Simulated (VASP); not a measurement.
# How long does r²SCAN take for Co14Zn?

The system is a supercell of composition Co14Zn. A run at the r²SCAN level (15 atoms, 4×4×2 k mesh) finished in 78 min in VASP, with 1 MPI rank on an Intel Xeon.

Cell: 15 atoms, edges of 4.985, 4.985 and 8.065 Å, angles of 90°, 90° and 120°, 11.57 Å³ per atom. Single points with forces, stress and populations, run with VASP 6.6.1. Settings: a 4×4×2 k mesh; spin-polarised. Each one ran with 1 MPI rank on an Intel Xeon.

| Method | Basis | Gap (eV) | Pressure (GPa) | Largest force (eV/Å) | Net moment (μB) | Wall time | Notes |
| --- | --- | --- | --- | --- | --- | --- | --- |
| PBE | PAW (Co, Zn), 520 eV | none | −1.6 | 0.025 | 21.97 | 24 min | also fields on a grid |
| r²SCAN | PAW (Co, Zn), 580 eV | none | −4.7 | 0.245 | 24.37 | 78 min |  |

No cost ratio is given, since the runs differ in settings. The time of r²SCAN includes a first step with PBE, which took 24 min.

Each step of the r²SCAN run was launched with `mpirun -np 1 vasp_std > vasp.out`.

Times are wall-clock times, each measured once on a host shared with other jobs, which makes it rough. The results hold for the settings shown, and need not be converged.
